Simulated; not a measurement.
# The cost of calculations on Mo2CoS4

The system is a crystal of composition Mo2CoS4. A run at the r²SCAN level (14 atoms, 7×7×2 k mesh) finished in 57 s, on 2 threads of an Arm Neoverse V1. Every run below took under a minute.

Cell: 14 atoms, space group C2/m, edges of 6.556, 6.556 and 11.794 Å, angles of 114.6°, 114.6° and 28.9°, 15.82 Å³ per atom. Single points with forces and stress, computed with an electronic-structure code. Settings: a 7×7×2 k mesh; no spin polarisation. Each one ran with 2 threads of an Arm Neoverse V1.

| Method | Basis | Gap (eV) | Pressure (GPa) | Largest force (eV/Å) | Wall time | Notes |
| --- | --- | --- | --- | --- | --- | --- |
| PBE | PAW (an earlier set), 420 eV | none | −2.7 | 0.835 | 42 s | also fields on a grid |
| r²SCAN | PAW (an earlier set), 500 eV | none | −3.9 | 1.048 | 57 s |  |

No cost ratio is given, since the runs differ in settings. The forces show that the atoms are well away from equilibrium.

The r²SCAN run was launched with `dft run input.yaml --threads 2 --pin off --max-ram 5632MiB --backend cpu --events-out ev --progress --plain --runs-dir out`.

Each time is the wall time of a single run on a shared host, where other jobs can slow it. The times of the program are those of a development build of December 2026. Results belong to these settings; their convergence is not shown here.
